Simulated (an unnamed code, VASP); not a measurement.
# Al4AsN3: results and run times by method

The system is a crystal of composition Al4AsN3. A run at the HSE06 level (8 atoms, 4×4×4 k mesh) needed 56 s in the unnamed code, on one NVIDIA H100 GPU and 2 threads of an AMD EPYC 7R13 (Zen 3).

Cell: 8 atoms, space group I-42m, edges of 5.636 Å, angles of 130°, 130° and 73.4°, 12.81 Å³ per atom. Single points with forces and stress, computed with the unnamed code. Settings: no spin polarisation.

| Method | Basis | k mesh | Gap (eV) | Pressure (GPa) | Largest force (eV/Å) | Wall time | Hardware | Notes |
| --- | --- | --- | --- | --- | --- | --- | --- | --- |
| PBE | PAW, 420 eV | 8×8×8 | 0.52 | 3.5 | 0.167 | 14 s | 2 threads, AMD EPYC 7R13 (Zen 3) | also bands on a path |
| r²SCAN | PAW, 500 eV | 6×6×6 | 0.97 | 0.0 | 0.002 | 11 s | 2 threads, Arm Neoverse V1 |  |
| HSE06 | PAW, 420 eV | 4×4×4 | 1.38 | −0.5 | 0.085 | 56 s | 1 × NVIDIA H100 + 2 threads, AMD EPYC 7R13 (Zen 3) | also bands on a path and fields on a grid |
| PBE0 | PAW, 420 eV | 4×4×4 | 2.07 | −0.5 | 0.077 | 36 s | 1 × NVIDIA H100 + 2 threads, AMD EPYC 7R13 (Zen 3) | also bands on a path |

No ratio to PBE is drawn for r²SCAN, HSE06 or PBE0, since the runs differ in hardware and settings.

Starting cell: 8 atoms, space group I-42m, edges of 5.667 Å, angles of 129.8°, 129.8° and 73.7°, 13.09 Å³ per atom. Relaxation of cell and atoms, computed with VASP 6.6.1. Settings: plane waves to 660 eV with PAW (Al, As, N); an 8×8×8 k mesh; no spin polarisation; r²SCAN. Result: relaxed volume 12.80 Å³/atom, gap 0.95 eV.

r²SCAN includes a first relaxation with PBE.

Each step of the r²SCAN (VASP) run was launched with `mpirun -np 1 vasp_std > vasp.out`.

Each time is the wall time of a single run on a host shared with other jobs, which makes it rough. Other jobs may have used the GPU too. The unnamed code was a development build of December 2026, and later builds may differ in speed. Gaps are read on the k mesh, which can miss the band edges. Results belong to these settings; their convergence is not shown here.
